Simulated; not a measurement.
# C3H5Cl2 at 4 levels of theory: results, times and hardware

C3H5Cl2 (SMILES C[C](Cl)CCl) has 10 atoms, and is taken here as neutral and with spin multiplicity 2. A run at the CCSD(T)/def2-SVP level (103 basis functions) needed 48 s, on 2 threads of an Intel Xeon at 2.5 GHz (Skylake/Cascade Lake).

Neighbour distances: C–Cl 1.74 to 1.87 Å, C–C 1.47 to 1.49 Å, C–H 1.10 to 1.11 Å. Single points, run with an electronic-structure code. Settings: unrestricted. Hardware for each run: 2 threads of an Intel Xeon at 2.5 GHz (Skylake/Cascade Lake).

| Method | Basis | Energy (hartree) | Correlation energy (hartree) | Dipole (D) | Wall time | Notes |
| --- | --- | --- | --- | --- | --- | --- |
| PBE0 | def2-TZVPD (248 functions) | −1037.31023 | – | 2.28 | 32 s | also forces |
| MP2 | def2-TZVPP (247 functions) | −1036.41147 | −0.86554 | – | 20 s | 13 frozen orbitals |
| CCSD(T) | def2-SVP (103 functions) | −1035.84624 | −0.74769 | – | 48 s | 13 frozen orbitals |

No ratio to PBE0/def2-TZVPD is drawn for MP2/def2-TZVPP or CCSD(T)/def2-SVP, since the runs differ in settings.

Another geometry was used too. Neighbour distances: C–Cl 1.71 to 1.91 Å, C–C 1.44 to 1.48 Å, C–H 1.09 Å. Single point, computed with an electronic-structure code. Settings: def2-SVP (103 functions); unrestricted; no search from other starts. r²SCAN-D4 took 5.4 s on 2 threads of an Intel Xeon at 2.5 GHz (Skylake/Cascade Lake). Result: energy −1037.17885 hartree.

The CCSD(T)/def2-SVP run was launched with `dft run input.yaml --threads 2 --pin off --max-ram 4350MiB --events-out events.jsonl --progress --plain --runs-dir runs`.

Each time is the wall time of a single run on a host shared with other jobs, which makes it rough. The times of the program are those of a development build of December 2026. Unless noted, its times include a search for a lower state from other starts. The results hold for the settings shown, and need not be converged.
